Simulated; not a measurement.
C4H13BO3Si at 8 levels of theory: results, times and hardware

C4H13BO3Si has 22 atoms, and is taken here as neutral and with spin multiplicity 1. A run at the CCSD(T)/def2-TZVPP level finished in 29 s, on one NVIDIA H100 GPU and 4 threads of an AMD EPYC 7R13 (Zen 3). Every run below took under a minute.

Neighbour distances include: Si–O 1.68 Å, C–O 1.41 Å, B–O 1.36 to 1.37 Å, C–C 1.51 Å. Single points, computed with an electronic-structure code. Settings: def2-TZVPP. Each one ran with one NVIDIA H100 GPU and 4 threads of an AMD EPYC 7R13 (Zen 3).

Method     Energy (hartree)  Dipole (D)  Wall time  Notes
PBE-D4     −699.97682        0.99        2.7 s      also forces
r²SCAN-D4  −700.37881        1.01        2.7 s      also forces
B3LYP-D4   −700.69453        0.97        2.8 s      also forces
PBE0-D4    −700.04312        0.96        2.3 s      also forces
ωB97M-V    −700.43729        0.99        4.6 s      also forces
PBE-QIDH   −699.89440        –           3.2 s
MP2        −699.24659        –           2.1 s
CCSD(T)    −699.38358        –           29 s

No ratio to PBE-D4 is drawn for the higher levels, because of different settings or a GPU on a shared host.

Each time is the wall time of a single run on a shared host, where other jobs can slow it. Other jobs may have used the GPU too. The times of the program are those of a development build of December 2026. Unless noted, its times include a search for a lower state from other starts. Results belong to these settings; their convergence is not shown here.
